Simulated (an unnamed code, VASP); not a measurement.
# The cost of calculations on MnCuO2

The system is a crystal of composition MnCuO2. A run at the HSE06 level (4 atoms, 6×6×3 k mesh) finished in 44 s in the unnamed code, on 4 threads of an Arm Neoverse V2.

Cell: 4 atoms, space group C2/m, edges of 3.141, 3.141 and 5.875 Å, angles of 102.4°, 102.4° and 54.8°, 11.49 Å³ per atom. Single points with forces, stress and populations, computed with the unnamed code. Settings: spin-polarised.

| Method | Basis | k mesh | Gap (eV) | Pressure (GPa) | Largest force (eV/Å) | Net moment (μB) | Wall time | Hardware | Notes |
| --- | --- | --- | --- | --- | --- | --- | --- | --- | --- |
| PBE | PAW, 420 eV | 6×6×4 | none | 4.0 | 0.061 | 4.00 | 9.5 s | 1 thread, Arm Neoverse V2 |  |
| r²SCAN | PAW (an earlier set), 500 eV | 9×9×4 | 0.25 | −0.3 | 0.059 | 4.00 | 16 s | 4 threads, Arm Neoverse V2 | also field gradients |
| HSE06 | PAW (an earlier set), 420 eV | 6×6×3 | 1.91 | 0.3 | 0.482 | 4.00 | 44 s | 4 threads, Arm Neoverse V2 | also field gradients |

No ratio to PBE is drawn for r²SCAN or HSE06, since the runs differ in hardware and settings.

The starting cell is the same as above. Relaxations of cell and atoms, run with VASP 6.6.1. Further output: populations. Settings: plane waves to 600 eV with PAW (Cu, Mn_pv, O); spin-polarised.

| Method | k mesh | Relaxed volume (Å³/atom) | Gap (eV) | Net moment (μB) | Hardware | Notes |
| --- | --- | --- | --- | --- | --- | --- |
| LDA+U | 12×12×6 | 11.02 | 0.31 | 4.00 | 4 MPI ranks, Intel Xeon 6975P-C (Granite Rapids) | U = 3.9 eV on Mn, 4 eV on Cu |
| r²SCAN | 8×8×4 | 11.52 | 0.26 | 4.00 | 4 MPI ranks, Intel Xeon Platinum 8259CL (Cascade Lake) |  |

The HSE06 run was launched with `dft run input.yaml --threads 4 --pin off --max-ram 8192MiB --backend cpu --events-out ev --progress --plain --runs-dir out`.

Times are wall-clock times, each measured once on a shared host, where other jobs can slow it. The unnamed code was a development build of December 2026, and later builds may differ in speed. With spin, its times can include a search for a lower state. Gaps are read on the k mesh, which can miss the band edges. Some runs may not have reached the lowest state. The results hold for the settings shown, and need not be converged.
